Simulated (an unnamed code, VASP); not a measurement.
# How long does HSE06 take for Ba8Hf5Zr3O24?

The system is a periodic cell of composition Ba8Hf5Zr3O24. A run at the HSE06 level (40 atoms, 1×1×1 shifted k mesh) took 11 min in VASP, with 1 MPI rank on an Intel Xeon 6975P-C (Granite Rapids).

Cell: 40 atoms, edges of 8.331 Å, angles of 90°, 14.46 Å³ per atom. Single points with forces and stress, run with VASP 6.6.1. Settings: plane waves to 520 eV with PAW (Ba_sv, Hf_pv, O, Zr_sv); a 1×1×1 shifted k mesh; no spin polarisation; symmetry off.

| Method | Gap (eV) | Pressure (GPa) | Largest force (eV/Å) | Wall time | Hardware | Notes |
| --- | --- | --- | --- | --- | --- | --- |
| PBEsol | 4.17 | 0.3 | 0.177 | 14 min | 1 MPI rank, Intel Xeon Platinum 8375C (Ice Lake) | also fields on a grid |
| HSE06 | 5.83 | 1.2 | 0.175 | 11 min | 1 MPI rank, Intel Xeon 6975P-C (Granite Rapids) | PRECFOCK = Fast |

No cost ratio is given, since the runs differ in hardware and settings. The gap is 1.66 eV wider with HSE06 than with PBEsol. The time of HSE06 includes a first step with PBE, which took 2.1 min.

The cell is the same as above. Single point with forces, populations and analysis of states, computed with the unnamed code. Settings: plane waves to 420 eV with PAW; a 1×1×1 shifted k mesh; no spin polarisation; symmetry off. HSE06 result: gap 5.88 eV, largest force 0.080 eV/Å.

Each step of the HSE06 (VASP) run was launched with `mpirun -np 1 vasp_std > vasp.out`.

Each time is the wall time of a single run on a host shared with other jobs, which makes it rough. The unnamed code was a development build of December 2026. Gaps are read on the k mesh, which can miss the band edges. The 1×1×1 mesh is coarse, and a denser one would cost more. The results hold for the settings shown, and need not be converged.
